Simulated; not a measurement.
# Ni2Cu4 at 3 levels of theory: results, times and hardware

Ni2Cu4 has 6 atoms, and is taken here with a charge of −1 and with spin multiplicity 2. A run at the PBE0-D4/def2-SVP level (186 basis functions) needed 2.4 min, on 4 threads of an Arm Neoverse V2, building on an earlier run. Every run below took under five minutes.

Neighbour distances: Cu–Cu 2.50 Å, Ni–Cu 2.28 to 2.36 Å. Single points, run with an electronic-structure code. Settings: def2-SVP (186 functions); unrestricted; no search from other starts; started from an earlier run. Hardware for each run: 4 threads of an Arm Neoverse V2.

| Method | Energy (hartree) | Wall time | Notes |
| --- | --- | --- | --- |
| PBE-D4 | −9575.99826 | 55 s | also forces |
| r²SCAN-D4 | −9577.35699 | 3.7 min |  |
| PBE0-D4 | −9575.96845 | 2.4 min |  |

No ratio to PBE-D4 is drawn for r²SCAN-D4 or PBE0-D4, since the runs differ in settings. The highest filled level lies above zero in at least one run, where the extra charge is then held only by the finite basis. ⟨S²⟩ of the unrestricted determinant reaches 1.89, against 0.75 for a pure spin state.

The PBE0-D4 run was launched with `dft run in.yaml --threads 4 --pin off --events-out ev --progress --plain --max-ram 4787MiB`.

Times are wall-clock times, each measured once on a host shared with other jobs, which makes it rough. The program was a development build of December 2026, and later builds may differ in speed. The results hold for the settings shown, and need not be converged.
